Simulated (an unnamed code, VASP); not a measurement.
# The cost of calculations on SnGeI6

The system is a crystal of composition SnGeI6. A relaxation of cell and atoms at the r²SCAN+rVV10 level (8 atoms, 4×4×4 k mesh) needed 83 s in the unnamed code, on 4 threads of an Arm Neoverse V1.

Starting cell: 8 atoms, space group R-3, edges of 7.772 Å, angles of 111.4°, 41.71 Å³ per atom. Relaxation of cell and atoms, computed with the unnamed code. Further output: fields on a grid. Settings: plane waves to 500 eV with PAW; a 4×4×4 k mesh; no spin polarisation. r²SCAN+rVV10 took 83 s on 4 threads of an Arm Neoverse V1. Result: relaxed volume 41.53 Å³/atom, gap 0.65 eV.

Starting cell: 8 atoms, space group P1, edges of 7.778, 7.967 and 7.882 Å, angles of 54.6°, 54.5° and 55°, 37.81 Å³ per atom. Relaxation of cell and atoms, computed with VASP 6.6.1. Settings: plane waves to 500 eV with PAW (Ge_d, I, Sn_d); a 4×4×4 k mesh; no spin polarisation; PBEsol. Result: relaxed volume 36.67 Å³/atom, gap 0.23 eV.

The r²SCAN+rVV10 run was launched with `dft run input.yaml --threads 4 --pin off --max-ram 4608MiB --backend cpu --events-out ev --progress --plain --runs-dir out`.

Times are wall-clock times, each measured once on a shared host, where other jobs can slow it. The times of the unnamed code are those of a development build of December 2026. Gaps are read on the k mesh, which can miss the band edges. Results belong to these settings; their convergence is not shown here.
